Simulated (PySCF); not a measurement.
How long does M06-2X take for C4H9AlCl?

C4H9AlCl (SMILES [CH2][CH2][Al]([Cl])[CH2]C) has 15 atoms, and is taken here as neutral and with spin multiplicity 2. A run at the M06-2X/def2-TZVP level (252 basis functions) finished in 2.0 min in PySCF, on 1 thread of an Arm Neoverse N1. Every run below took under five minutes.

Neighbour distances: Al–Cl 2.12 Å, Al–C 1.96 to 1.98 Å, C–C 1.47 to 1.53 Å, C–H 1.09 to 1.11 Å. Single points, computed with PySCF 2.14.0 (with in-house routines). Settings: unrestricted; density fitting. Hardware for each run: 1 thread of an Arm Neoverse N1.

Method  Basis                        Energy (hartree)  Dipole (D)  Wall time
BLYP    pcseg-1 (137 functions)      −860.33861        2.40        23 s
M06     ma-def2-SVP (161 functions)  −860.00497        2.36        58 s
M06-2X  def2-TZVP (252 functions)    −860.45501        2.20        2.0 min

No ratio to BLYP/pcseg-1 is drawn for M06/ma-def2-SVP or M06-2X/def2-TZVP, since the runs differ in settings.

Each time is the wall time of a single run on a shared host, where other jobs can slow it. The results hold for the settings shown, and need not be converged.
